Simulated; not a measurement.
# C6H7NO at 3 levels of theory: results, times and hardware

C6H7NO (SMILES NC1=CC(C=O)=CC1) has 15 atoms, and is taken here as neutral and with spin multiplicity 1. A run at the CCSD(T)/def2-SVP level (147 basis functions) finished in 2.0 min, on 2 threads of an Intel Xeon at 2.5 GHz (Skylake/Cascade Lake). Every run below took under five minutes.

Neighbour distances include: C–O 1.21 Å, C–N 1.38 Å, C–C 1.36 to 1.52 Å, N–H 1.01 Å. Single points, computed with an electronic-structure code. Hardware for each run: 2 threads of an Intel Xeon at 2.5 GHz (Skylake/Cascade Lake).

| Method | Basis | Energy (hartree) | Correlation energy (hartree) | Wall time | Notes |
| --- | --- | --- | --- | --- | --- |
| MP2 | def2-TZVPP (346 functions) | −362.08184 | −1.38791 | 57 s | 8 frozen orbitals |
| CCSD(T) | def2-SVP (147 functions) | −361.51411 | −1.22863 | 2.0 min | 8 frozen orbitals |

No ratio is drawn from the two times, since the runs differ in settings.

Another geometry was used too. Neighbour distances include: C–O 1.21 Å, C–N 1.37 Å, C–C 1.35 to 1.50 Å, N–H 1.01 Å. Single point, computed with an electronic-structure code. Settings: def2-SVP (147 functions); no search from other starts. r²SCAN-D4 took 6.0 s on 2 threads of an Intel Xeon at 2.5 GHz (Skylake/Cascade Lake). Result: energy −362.31926 hartree, HOMO–LUMO gap 2.54 eV.

The CCSD(T)/def2-SVP run was launched with `dft run input.yaml --threads 2 --pin off --max-ram 5220MiB --events-out events.jsonl --progress --plain --runs-dir runs`.

Each time is the wall time of a single run on a host shared with other jobs, which makes it rough. The times of the program are those of a development build of December 2026. Unless noted, its times include a search for a lower state from other starts. Results belong to these settings; their convergence is not shown here.
